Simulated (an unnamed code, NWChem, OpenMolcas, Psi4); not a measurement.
What PBE and CCSD(T) cost for BH3O3

BH3O3 (SMILES OB(O)O) has 7 atoms, and is taken here as neutral and with spin multiplicity 3, which need not be its ground state. A run at the CCSD(T)/def2-SVPD level (113 basis functions) took 4.6 min in the unnamed code, on 1 thread of an Arm Neoverse V1.

Neighbour distances: B–O 1.36 to 1.38 Å, O–H 0.96 Å. Single points, computed with the unnamed code. Settings: def2-SVPD (113 functions); unrestricted. Hardware for each run: 1 thread of an Arm Neoverse V1.

Method    Energy (hartree)  Correlation energy (hartree)  Wall time  Notes
PBE       −251.78821        –                             71 s
SVWN5     −250.17893        –                             35 s
r²SCAN    −251.92242        –                             96 s
HF        −250.75389        –                             21 s
B3LYP     −252.05553        –                             74 s
PBE0      −251.77256        –                             36 s
ωB97M-V   −251.95595        –                             4.2 min
B2PLYP    −251.82389        –                             59 s       4 frozen orbitals
MP2       −251.38063        −0.62674                      18 s       4 frozen orbitals
RPA@PBE0  −251.63499        −0.93595                      67 s       4 frozen orbitals
CCSD(T)   −251.43084        −0.67696                      4.6 min    4 frozen orbitals

No ratio to PBE is drawn for the higher levels, because of different settings or searches for a lower state. MP2 gives 93 % of the correlation energy of CCSD(T).

The geometry is the same as above. Single points, run with Psi4 1.11. Settings: def2-SVPD (113 functions); unrestricted. Each one ran with 1 thread of an Intel Xeon 6975P-C (Granite Rapids).

Method      Energy (hartree)  Correlation energy (hartree)  Dipole (D)  Notes
HF          −250.71411        –                             2.50
M06-2X      −251.92226        –                             0.25
DSD-PBEP86  −251.56714        –                             –           4 frozen orbitals; density fitting for correlation
MP2         −251.37250        −0.65839                      –           4 frozen orbitals
MP3         −251.38398        −0.66986                      –           4 frozen orbitals

The geometry is the same as above. Single points, computed with OpenMolcas 26.06. Settings: def2-SVPD (113 functions); unrestricted. Each run used 1 thread of an Arm Neoverse V2.

Method  Energy (hartree)  Dipole (D)
PBE     −251.78780        5.96
r²SCAN  −251.92173        7.43
HF      −250.73995        5.50
PBE0    −251.77256        2.39

The geometry is the same as above. Single points, run with NWChem 7.3.0. Settings: def2-SVPD (113 functions); unrestricted.

Method  Energy (hartree)  Correlation energy (hartree)  Dipole (D)  Hardware                                                Notes
HF      −250.73995        –                             5.50        1 thread, Intel Xeon 6975P-C (Granite Rapids)
PBE0    −251.76587        –                             –           1 thread, AMD EPYC 9R45 (Zen 5)
B2PLYP  −251.81631        –                             –           1 thread, Intel Xeon at 2.5 GHz (Skylake/Cascade Lake)  4 frozen orbitals
MP2     −251.36827        −0.62832                      –           1 thread, Intel Xeon 6975P-C (Granite Rapids)           4 frozen orbitals

No ratio to HF is drawn for PBE0, B2PLYP or MP2, since the runs differ in hardware or settings.

The CCSD(T) run was launched with:
    dft run input.yaml --threads 1 --pin off --max-ram 3480MiB --events-out events.jsonl --progress --plain --runs-dir runs

Times are wall-clock times, each measured once on a host shared with other jobs, which makes it rough. The unnamed code was a development build of December 2026, and later builds may differ in speed. Unless noted, its times include a search for a lower state from other starts. The results hold for the settings shown, and need not be converged.
